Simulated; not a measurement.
# How long does HSE06 take for CrC64?

The system is a supercell of composition CrC64 with a charge of +3 per cell. A run at the HSE06 level (65 atoms, 1×1×1 shifted k mesh) finished in 2.7 min, on 7 threads of an Arm Neoverse V2. Every run below took under five minutes.

Starting cell: 65 atoms, edges of 7.108 Å, angles of 90°, 5.52 Å³ per atom. Relaxation of the atoms, computed with an electronic-structure code. Further output: populations. Settings: plane waves to 420 eV with PAW; a 1×1×1 shifted k mesh; spin-polarised; symmetry off. PBEsol took 99 s on 7 threads of an Arm Neoverse V2. Result: gap 0.35 eV, net moment 1.00 μB.

Cell: 65 atoms, edges of 7.108 Å, angles of 90°, 5.52 Å³ per atom. Its atoms' positions may differ from those above. Single point with forces, populations and analysis of states, run with an electronic-structure code. Settings: plane waves to 420 eV with PAW; a 1×1×1 shifted k mesh; spin-polarised; symmetry off. HSE06 took 2.7 min on 7 threads of an Arm Neoverse V2. Result: largest force 0.591 eV/Å.

At one k point in this cell, the results of HSE06 may be off. The forces show that the atoms are well away from equilibrium.

The HSE06 run was launched with `dft run in.yaml --threads 7 --pin off --max-ram 13300MiB --runs-dir r --events-out ev --progress --plain`.

Times are wall-clock times, each measured once on a host shared with other jobs, which makes it rough. The program was a development build of December 2026, and later builds may differ in speed. With spin, its times can include a search for a lower state. Gaps lie between the cell's highest filled and lowest empty level on the k mesh. The 1×1×1 mesh is coarse, and a denser one would cost more. Results belong to these settings; their convergence is not shown here.
